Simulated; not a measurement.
# How long does r²SCAN take for CH4SiSn?

CH4SiSn (SMILES [SiH3][CH]=[Sn]) has 7 atoms, and is taken here as neutral and with spin multiplicity 1. A run at the r²SCAN-D4/def2-SVP level (78 basis functions) finished in 3.3 s, on 1 thread of an Intel Xeon at 2.5 GHz (Skylake/Cascade Lake).

Neighbour distances: Sn–C 2.02 Å, Si–C 1.89 Å, Si–H 1.47 Å, C–H 1.09 Å. Single points, run with an electronic-structure code. Hardware for each run: 1 thread of an Intel Xeon at 2.5 GHz (Skylake/Cascade Lake).

| Method | Basis | Energy (hartree) | Wall time | Notes |
| --- | --- | --- | --- | --- |
| r²SCAN-D4 | def2-SVP (78 functions) | −544.14297 | 3.3 s | no search from other starts; core potential |
| HF | STO-3G (45 functions) | −6288.51422 | 1.5 s |  |

No cost ratio is given, since the runs differ in settings.

The r²SCAN-D4/def2-SVP run was launched with `dft run input.yaml --threads 1 --pin off --max-ram 2610MiB --events-out events.jsonl --progress --plain --runs-dir runs`.

Each time is the wall time of a single run on a shared host, where other jobs can slow it. The program was a development build of December 2026, and later builds may differ in speed. Unless noted, its times include a search for a lower state from other starts. Results belong to these settings; their convergence is not shown here.
